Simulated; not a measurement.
# How long does PBE0 take for C3H5F2NO?

C3H5F2NO (SMILES CC(F)(F)C(N)=O) has 12 atoms, and is taken here as neutral and with spin multiplicity 3, which need not be its ground state. A run at the PBE0/def2-SVPD level (189 basis functions) needed 23 s, on 2 threads of an Intel Xeon. Every run below took under a minute.

Neighbour distances include: C–F 1.37 to 1.38 Å, C–O 1.21 Å, C–N 1.35 Å, C–C 1.50 to 1.55 Å. Single point, run with an electronic-structure code. Settings: def2-SVPD (189 functions); unrestricted. PBE0 took 23 s on 2 threads of an Intel Xeon. Result: energy −446.06829 hartree.

Another geometry was used too. Neighbour distances include: C–F 1.37 Å, C–O 1.20 Å, C–N 1.34 Å, C–C 1.51 to 1.55 Å. Single point, run with an electronic-structure code. Settings: def2-SVP (123 functions); unrestricted; no search from other starts. r²SCAN-D4 took 5.7 s on 2 threads of an Intel Xeon. Result: energy −446.28041 hartree.

The PBE0/def2-SVPD run was launched with `dft run input.yaml --threads 2 --pin off --max-ram 4350MiB --events-out events.jsonl --progress --plain --runs-dir runs`.

Times are wall-clock times, each measured once on a shared host, where other jobs can slow it. The times of the program are those of a development build of December 2026. Unless noted, its times include a search for a lower state from other starts. The results hold for the settings shown, and need not be converged.
